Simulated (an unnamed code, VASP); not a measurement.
# How long does HSE06 take for Ge5Si11?

The system is a periodic cell of composition Ge5Si11. A run at the HSE06 level (128 atoms, 1×1×1 k mesh) finished in 1.8 min in the unnamed code, on one NVIDIA GB300 GPU and 8 threads of an Arm Neoverse V2.

Cell: 128 atoms, space group P1, edges of 15.556 Å, angles of 60°, 20.80 Å³ per atom. Single point with forces, populations and analysis of states, computed with the unnamed code. Settings: plane waves to 420 eV with PAW; a 1×1×1 k mesh; no spin polarisation. HSE06 took 1.8 min on one NVIDIA GB300 GPU and 8 threads of an Arm Neoverse V2. Result: gap 1.17 eV, largest force 0.110 eV/Å.

The cell is the same as above. Single point with forces and stress, run with VASP 6.6.1. Settings: plane waves to 550 eV with PAW (Ge_d, Si); a 1×1×1 shifted k mesh; no spin polarisation; symmetry off. PBEsol result: gap 0.91 eV, pressure 0.0 GPa, largest force 0.030 eV/Å.

The HSE06 run was launched with `dft run in.yaml --threads 8 --pin off --max-ram 118750MiB --runs-dir r --events-out ev --progress --plain --backend cuda --devices 0,`.

Each time is the wall time of a single run on a host shared with other jobs, which makes it rough. Other jobs may have used the GPU too. The unnamed code was a development build of December 2026, and later builds may differ in speed. Gaps are read on the k mesh, which can miss the band edges. The results hold for the settings shown, and need not be converged.
